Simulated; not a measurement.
# Timings for VSi: PBE, RPA@PBE and more

VSi has 2 atoms, and is taken here as neutral and with spin multiplicity 4, which need not be its ground state. A run at the RPA@PBE/def2-TZVPP level (106 basis functions) needed 24 s, on one NVIDIA H100 GPU and 2 threads of an AMD EPYC 7R13 (Zen 3). Every run below took under five minutes.

Neighbour distances: V–Si 2.38 Å. Single points, run with an electronic-structure code. Settings: def2-TZVPP (106 functions); unrestricted.

| Method | Energy (hartree) | Correlation energy (hartree) | Dipole (D) | Wall time | Hardware | Notes |
| --- | --- | --- | --- | --- | --- | --- |
| PBE | −1232.98597 | – | – | 12 s | 1 × NVIDIA H100 + 2 threads, AMD EPYC 7R13 (Zen 3) |  |
| r²SCAN | −1233.29809 | – | 3.46 | 29 s | 1 × NVIDIA H100 + 2 threads, AMD EPYC 7R13 (Zen 3) | also forces |
| HF | −1231.75044 | – | – | 74 s | 1 thread, AMD EPYC 7R13 (Zen 3) |  |
| B3LYP | −1233.38799 | – | – | 27 s | 1 × NVIDIA H100 + 2 threads, AMD EPYC 7R13 (Zen 3) |  |
| PBE0 | −1233.01978 | – | 3.49 | 12 s | 1 × NVIDIA H100 + 2 threads, AMD EPYC 7R13 (Zen 3) | also forces |
| r²SCAN0 | −1233.26603 | – | – | 31 s | 1 × NVIDIA H100 + 2 threads, AMD EPYC 7R13 (Zen 3) |  |
| B2PLYP | −1232.95137 | – | – | 21 s | 1 × NVIDIA H100 + 2 threads, AMD EPYC 7R13 (Zen 3) | 14 frozen orbitals |
| RPA@PBE | −1232.06708 | −0.43588 | – | 24 s | 1 × NVIDIA H100 + 2 threads, AMD EPYC 7R13 (Zen 3) | 14 frozen orbitals |

No ratio to PBE is drawn for the higher levels, because of different settings or searches for a lower state. ⟨S²⟩ of the unrestricted determinant reaches 5.55, against 3.75 for a pure spin state.

The RPA@PBE run was launched with `dft run in.yaml --threads 2 --pin off --events-out ev --progress --plain --max-ram 24576MiB --backend cuda --devices 0, --max-vram 18GiB`.

Times are wall-clock times, each measured once on a shared host, where other jobs can slow it. Other jobs may have used the GPU too. The program was a development build of December 2026, and later builds may differ in speed. Unless noted, its times include a search for a lower state from other starts. The results hold for the settings shown, and need not be converged.
